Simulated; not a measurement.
# The cost of calculations on C5H4BNS

C5H4BNS (SMILES Bc1cscc1C#N) has 12 atoms, and is taken here as neutral and with spin multiplicity 1. A run at the CCSD(T)/def2-SVP level (136 basis functions) needed 43 s, on 2 threads of an Arm Neoverse V2. Every run below took under a minute.

Neighbour distances include: C–S 1.72 to 1.73 Å, C–N 1.17 Å, C–C 1.39 to 1.46 Å, B–C 1.54 Å. Single points, run with an electronic-structure code. Each one ran with 2 threads of an Arm Neoverse V2.
- MP2 (def2-TZVPP, 315 functions; 12 frozen orbitals): 17 s; energy −669.63725 hartree, correlation energy −1.23515 hartree
- CCSD(T) (def2-SVP, 136 functions; 12 frozen orbitals): 43 s; energy −669.05830 hartree, correlation energy −1.09942 hartree

No cost ratio is given, since the runs differ in settings.

Another geometry was used too. Neighbour distances include: C–S 1.71 to 1.72 Å, C–N 1.15 Å, C–C 1.36 to 1.44 Å, B–C 1.54 Å. Single point, computed with an electronic-structure code. Settings: def2-SVP (136 functions); no search from other starts. r²SCAN-D4 took 3.6 s on 2 threads of an Arm Neoverse V2. Result: energy −670.17359 hartree, HOMO–LUMO gap 3.95 eV.

The CCSD(T)/def2-SVP run was launched with `dft run input.yaml --threads 2 --pin off --max-ram 5220MiB --events-out events.jsonl --progress --plain --runs-dir runs`.

Each time is the wall time of a single run on a host shared with other jobs, which makes it rough. The times of the program are those of a development build of December 2026. Unless noted, its times include a search for a lower state from other starts. Results belong to these settings; their convergence is not shown here.
